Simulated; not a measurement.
# How long does CCSD(T) take for SiPNH2?

SiPNH2 (SMILES N[Si]#P) has 5 atoms, and is taken here as neutral and with spin multiplicity 1. A run at the CCSD(T)/def2-TZVPP level (143 basis functions) needed 36 s, on 1 thread of an Intel Xeon at 2.5 GHz (Skylake/Cascade Lake).

Neighbour distances: Si–P 2.01 Å, Si–N 1.69 Å, N–H 1.01 Å. Single points, computed with an electronic-structure code. Each run used 1 thread of an Intel Xeon at 2.5 GHz (Skylake/Cascade Lake).

| Method | Basis | Energy (hartree) | Wall time | Notes |
| --- | --- | --- | --- | --- |
| r²SCAN-D4 | def2-SVP (60 functions) | −686.43624 | 3.3 s | no search from other starts |
| HF | STO-3G (25 functions) | −677.26379 | 0.81 s |  |

No cost ratio is given, since the runs differ in settings. A busy host probably lengthened the run of r²SCAN-D4/def2-SVP.

Another geometry was used too. Neighbour distances: Si–P 1.96 Å, Si–N 1.70 Å, N–H 1.02 Å. Single point, run with an electronic-structure code. Settings: def2-TZVPP (143 functions). CCSD(T) (11 frozen orbitals) took 36 s on 1 thread of an Intel Xeon at 2.5 GHz (Skylake/Cascade Lake). Result: energy −685.79389 hartree, correlation energy −0.51658 hartree.

The CCSD(T)/def2-TZVPP run was launched with `dft run input.yaml --threads 1 --pin off --max-ram 2610MiB --events-out events.jsonl --progress --plain --runs-dir runs`.

Each time is the wall time of a single run on a host shared with other jobs, which makes it rough. The program was a development build of December 2026, and later builds may differ in speed. Unless noted, its times include a search for a lower state from other starts. The results hold for the settings shown, and need not be converged.
